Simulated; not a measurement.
# PdPb3H4 at 2 levels of theory: results, times and hardware

The system is a periodic cell of composition PdPb3H4. A run at the r²SCAN level (8 atoms, 10×4×10 k mesh) took 5.8 min, on 1 thread of an Intel Xeon 6975P-C (Granite Rapids). Every run below took under ten minutes.

Cell: 8 atoms, edges of 3.456, 11.171 and 3.619 Å, angles of 90°, 17.46 Å³ per atom. Single points with forces, stress, bands on a path, DOS, Bader charges and populations, run with an electronic-structure code. Settings: a 10×4×10 k mesh; no spin polarisation. Each one ran with 1 thread of an Intel Xeon 6975P-C (Granite Rapids).

| Method | Basis | Gap (eV) | Pressure (GPa) | Largest force (eV/Å) | Wall time | Notes |
| --- | --- | --- | --- | --- | --- | --- |
| PBE | PAW, 420 eV | none | 0.0 | 0.004 | 3.7 min | also fields on a grid |
| r²SCAN | PAW, 500 eV | none | −1.5 | 0.053 | 5.8 min |  |

No cost ratio is given, since the runs differ in settings.

The r²SCAN run was launched with `dft run input.yaml --threads 1 --pin off --max-ram 2560MiB --backend cpu --events-out ev --progress --plain --runs-dir out`.

Times are wall-clock times, each measured once on a shared host, where other jobs can slow it. The times of the program are those of a development build of December 2026. Results belong to these settings; their convergence is not shown here.
